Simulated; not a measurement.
# The cost of calculations on TiGa26As27

The system is a supercell of composition TiGa26As27. A run at the HSE06 level (54 atoms, 1×1×1 shifted k mesh) finished in 2.5 min, on one NVIDIA H100 GPU and 4 threads of an AMD EPYC 7R13 (Zen 3), building on an earlier run. Every run below took under five minutes.

Cell: 54 atoms, edges of 12.017 Å, angles of 60°, 22.72 Å³ per atom. Single points with forces, computed with an electronic-structure code. Settings: spin-polarised; total moment held. Each run used one NVIDIA H100 GPU and 4 threads of an AMD EPYC 7R13 (Zen 3).

| Method | Basis | k mesh | Gap (eV) | Largest force (eV/Å) | Net moment (μB) | Wall time | Notes |
| --- | --- | --- | --- | --- | --- | --- | --- |
| r²SCAN | PAW (an earlier set), 500 eV | 2×2×2 shifted | 0.37 | 0.282 | 1.00 | 62 s |  |
| HSE06 | PAW (an earlier set), 420 eV | 1×1×1 shifted | – | 0.374 | – | 2.5 min | started from an earlier run; also populations, field gradients and analysis of states |

No ratio is drawn from the two times, since the runs differ in settings. At one k point in this cell, the results of HSE06 may be off.

Each time is the wall time of a single run on a host shared with other jobs, which makes it rough. Other jobs may have used the GPU too. The program was a development build of December 2026, and later builds may differ in speed. With spin, its times can include a search for a lower state. Gaps lie between the cell's highest filled and lowest empty level on the k mesh. Some runs may not have reached the lowest state. The results hold for the settings shown, and need not be converged.
